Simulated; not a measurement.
# CH6BFOSSi at 8 levels of theory: results, times and hardware

CH6BFOSSi (SMILES BO[Si](C)(F)S) has 12 atoms, and is taken here as neutral and with spin multiplicity 1. A run at the CCSD(T)/def2-TZVPP level (292 basis functions) took 3.8 s, on one NVIDIA H100 GPU and 2 threads of an AMD EPYC 7R13 (Zen 3). Every run below took under ten seconds.

Neighbour distances include: Si–S 2.12 Å, Si–F 1.59 Å, Si–O 1.64 Å, Si–C 1.84 Å. Single points, computed with an electronic-structure code. Each one ran with one NVIDIA H100 GPU and 2 threads of an AMD EPYC 7R13 (Zen 3).

| Method | Basis | Energy (hartree) | Correlation energy (hartree) | HOMO–LUMO gap (eV) | Dipole (D) | Wall time | Notes |
| --- | --- | --- | --- | --- | --- | --- | --- |
| PBE-D4 | def2-TZVPP (292 functions) | −929.04702 | – | 4.76 | 2.35 | 1.8 s | also forces |
| r²SCAN-D4 | def2-TZVPP (292 functions) | −929.47363 | – | 5.45 | 2.40 | 2.1 s | also forces |
| PBE0-D4 | def2-TZVPP (292 functions) | −929.12550 | – | 7.03 | – | 1.6 s |  |
| ωB97M-V | def2-TZVPP (292 functions) | −929.52013 | – | 11.13 | 2.38 | 3.0 s | also forces |
| ωB97X-V | def2-TZVPP (292 functions) | −929.46218 | – | 11.59 | – | 2.3 s |  |
| B2PLYP | def2-TZVPP (292 functions) | −929.23366 | – | – | – | 2.2 s | 14 frozen orbitals |
| MP2 | def2-QZVPP (548 functions) | −928.32224 | −1.13757 | – | – | 3.5 s | 14 frozen orbitals |
| CCSD(T) | def2-TZVPP (292 functions) | −928.29290 | −1.14086 | – | – | 3.8 s | 14 frozen orbitals |

No ratio to PBE-D4/def2-TZVPP is drawn for the higher levels, because of different settings or a GPU on a shared host.

The CCSD(T)/def2-TZVPP run was launched with `dft run in.yaml --threads 2 --pin off --events-out ev --progress --plain --max-ram 22528MiB --backend cuda --devices 0, --max-vram 18GiB`.

Times are wall-clock times, each measured once on a host shared with other jobs, which makes it rough. Other jobs may have used the GPU too. The times of the program are those of a development build of December 2026. Unless noted, its times include a search for a lower state from other starts. Results belong to these settings; their convergence is not shown here.
